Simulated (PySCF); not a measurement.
The cost of calculations on C7H16OSi

C7H16OSi (SMILES C[Si](C)(C)C1CCCO1) has 25 atoms, and is taken here as neutral and with spin multiplicity 1. An NMR calculation at the PBE0/6-31G* level (162 basis functions) took 44 s in PySCF, on 1 thread of an Arm Neoverse N1.

Neighbour distances: Si–C 1.90 to 1.92 Å, C–O 1.42 to 1.44 Å, C–C 1.53 Å, C–H 1.09 to 1.10 Å. NMR calculations, computed with PySCF 2.14.0 (with in-house routines). Settings: 6-31G* (162 functions); density fitting. Each one ran with 1 thread of an Arm Neoverse N1.

Method   Mean C shielding (ppm)  Mean H shielding (ppm)  HOMO–LUMO gap (eV)  Wall time
PBE0     169.4                   31.20                   8.71                44 s
ωB97X-D  170.1                   31.32                   12.47               60 s

Each time is the wall time of a single run on a host shared with other jobs, which makes it rough. Results belong to these settings; their convergence is not shown here.
